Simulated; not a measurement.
# CH4FSi: results and run times by method

CH4FSi has 7 atoms, and is taken here as neutral and with spin multiplicity 2. A run at the CCSD(T)/def2-TZVPP level (160 basis functions) needed 1.8 min, on 2 threads of an Arm Neoverse V1.

Neighbour distances: Si–C 1.89 Å, F–H 0.93 Å, C–H 1.09 to 1.10 Å. No bond of normal length joins CH3Si and HF, which come within 2.43 Å. Single points, computed with an electronic-structure code. Settings: def2-TZVPP (160 functions); unrestricted. Each one ran with 2 threads of an Arm Neoverse V1.

| Method | Energy (hartree) | Correlation energy (hartree) | Wall time | Notes |
| --- | --- | --- | --- | --- |
| PBE-D4 | −429.53446 | – | 4.0 s |  |
| r²SCAN-D4 | −429.73551 | – | 10 s |  |
| B3LYP-D4 | −429.86538 | – | 4.2 s |  |
| PBE0-D4 | −429.56654 | – | 4.6 s |  |
| ωB97M-V | −429.75687 | – | 19 s |  |
| CCSD(T) | −429.14647 | −0.58532 | 1.8 min | 7 frozen orbitals |

No ratio to PBE-D4 is drawn for the higher levels, because of different settings or searches for a lower state.

The CCSD(T) run was launched with `dft run in.yaml --threads 2 --pin off --events-out ev --progress --plain --max-ram 4352MiB`.

Times are wall-clock times, each measured once on a shared host, where other jobs can slow it. The times of the program are those of a development build of December 2026. Unless noted, its times include a search for a lower state from other starts. Results belong to these settings; their convergence is not shown here.
